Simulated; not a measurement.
# Al9 at 3 levels of theory: results, times and hardware

Al9 has 9 atoms, and is taken here with a charge of +1 and with spin multiplicity 3, which need not be its ground state. A run at the PBE0-D4/def2-TZVP level (333 basis functions) finished in 1.7 min, on 4 threads of an Arm Neoverse V2. Every run below took under five minutes.

Neighbour distances: Al–Al 2.50 to 2.86 Å. Single points, run with an electronic-structure code. Settings: def2-TZVP (333 functions); unrestricted; no search from other starts. Each run used 4 threads of an Arm Neoverse V2.

| Method | Energy (hartree) | Wall time | Notes |
| --- | --- | --- | --- |
| PBE-D4 | −2180.56947 | 59 s | started from an earlier run |
| r²SCAN-D4 | −2181.49396 | 2.7 min | started from an earlier run |
| PBE0-D4 | −2180.72991 | 1.7 min |  |

No ratio to PBE-D4 is drawn for r²SCAN-D4 or PBE0-D4, because of different settings or a start from an earlier run.

The PBE0-D4 run was launched with `dft run in.yaml --threads 4 --pin off --events-out ev --progress --plain --max-ram 4787MiB`.

Each time is the wall time of a single run on a shared host, where other jobs can slow it. The program was a development build of December 2026, and later builds may differ in speed. The results hold for the settings shown, and need not be converged.
